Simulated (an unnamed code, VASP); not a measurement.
The cost of calculations on B18N17O

The system is a supercell of composition B18N17O. A run at the HSE06 level (36 atoms, 1×1×1 shifted k mesh) needed 47 s in the unnamed code, on one NVIDIA H100 GPU and 2 threads of an AMD EPYC 7R13 (Zen 3), building on an earlier run.

Cell: 36 atoms, edges of 7.465, 7.465 and 6.495 Å, angles of 90°, 90° and 120°, 8.71 Å³ per atom. Single points with forces, computed with the unnamed code. Settings: a 1×1×1 shifted k mesh; spin-polarised; total moment held. Each one ran with one NVIDIA H100 GPU and 2 threads of an AMD EPYC 7R13 (Zen 3).

Method  Basis                         Gap (eV)  Largest force (eV/Å)  Net moment (μB)  Wall time  Notes
PBE     PAW (an earlier set), 550 eV  0.29      0.020                 1.00             11 s
r²SCAN  PAW (an earlier set), 500 eV  0.43      0.152                 1.00             11 s
HSE06   PAW (an earlier set), 420 eV  0.86      0.097                 1.00             47 s       started from an earlier run; also populations, field gradients and analysis of states

No ratio to PBE is drawn for r²SCAN or HSE06, since the runs differ in settings. At one k point in this cell, the results of HSE06 may be off.

The cell is the same as above. Single points with forces, stress and populations, run with VASP 6.6.1. Settings: a 1×1×1 shifted k mesh; spin-polarised; symmetry off; total moment held.

Method  Basis                  Pressure (GPa)  Largest force (eV/Å)  Net moment (μB)  Hardware                      Notes
LDA     PAW (B, N, O), 520 eV  0.2             0.114                 1.00             1 MPI rank, Intel Xeon
r²SCAN  PAW (B, N, O), 580 eV  4.7             0.196                 1.00             1 MPI rank, AMD EPYC (Zen 5)
HSE06   PAW (B, N, O), 520 eV  2.5             0.084                 1.00             1 MPI rank, AMD EPYC (Zen 5)  PRECFOCK = Fast; also field gradients

r²SCAN and HSE06 include a first step with PBE.

Each step of the HSE06 (VASP) run was launched with:
    mpirun -np 1 vasp_std > vasp.out

Each time is the wall time of a single run on a shared host, where other jobs can slow it. Other jobs may have used the GPU too. The unnamed code was a development build of December 2026, and later builds may differ in speed. With spin, its times can include a search for a lower state. Gaps lie between the cell's highest filled and lowest empty level on the k mesh. The 1×1×1 mesh is coarse, and a denser one would cost more. The results hold for the settings shown, and need not be converged.
